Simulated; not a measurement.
# BSiHClF: results and run times by method

BSiHClF (SMILES FB([SiH])Cl) has 5 atoms, and is taken here as neutral and with spin multiplicity 3, which need not be its ground state. A run at the r²SCAN-D4/def2-SVP level (69 basis functions) took 0.82 s, on 2 threads of an Intel Xeon 6975P-C (Granite Rapids).

Neighbour distances: B–Cl 1.76 Å, B–Si 1.90 Å, B–F 1.35 Å, Si–H 1.46 Å. Single points, run with an electronic-structure code. Settings: unrestricted. Hardware for each run: 2 threads of an Intel Xeon 6975P-C (Granite Rapids).

| Method | Basis | Energy (hartree) | Wall time | Notes |
| --- | --- | --- | --- | --- |
| r²SCAN-D4 | def2-SVP (69 functions) | −874.54843 | 0.82 s | no search from other starts |
| HF | STO-3G (29 functions) | −863.18373 | 0.10 s |  |

No cost ratio is given, since the runs differ in settings.

The r²SCAN-D4/def2-SVP run was launched with `dft run input.yaml --threads 2 --pin off --max-ram 4350MiB --events-out events.jsonl --progress --plain --runs-dir runs`.

Times are wall-clock times, each measured once on a host shared with other jobs, which makes it rough. The program was a development build of December 2026, and later builds may differ in speed. Unless noted, its times include a search for a lower state from other starts. The results hold for the settings shown, and need not be converged.
